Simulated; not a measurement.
# Timings for Cu4Ga: PBE, PBE0 and more

Cu4Ga has 5 atoms, and is taken here with a charge of −1 and with spin multiplicity 3, which need not be its ground state. A run at the PBE0-D4/def2-TZVPD level (246 basis functions) needed 17 s, on 4 threads of an Intel Xeon 6975P-C (Granite Rapids). Every run below took under a minute.

Neighbour distances: Cu–Ga 2.48 to 2.58 Å, Cu–Cu 2.41 to 2.42 Å. Single points, run with an electronic-structure code. Settings: def2-TZVPD (246 functions); unrestricted; no search from other starts. Hardware for each run: 4 threads of an Intel Xeon 6975P-C (Granite Rapids).

| Method | Energy (hartree) | Wall time | Notes |
| --- | --- | --- | --- |
| PBE-D4 | −8485.87512 | 7.0 s | started from an earlier run |
| r²SCAN-D4 | −8487.04814 | 15 s | started from an earlier run |
| PBE0-D4 | −8485.85461 | 17 s |  |

No ratio to PBE-D4 is drawn for r²SCAN-D4 or PBE0-D4, because of different settings or a start from an earlier run. The highest filled level lies above zero in at least one run, where the extra charge is then held only by the finite basis.

The PBE0-D4 run was launched with `dft run in.yaml --threads 4 --pin off --events-out ev --progress --plain --max-ram 4787MiB`.

Each time is the wall time of a single run on a shared host, where other jobs can slow it. The times of the program are those of a development build of December 2026. Results belong to these settings; their convergence is not shown here.
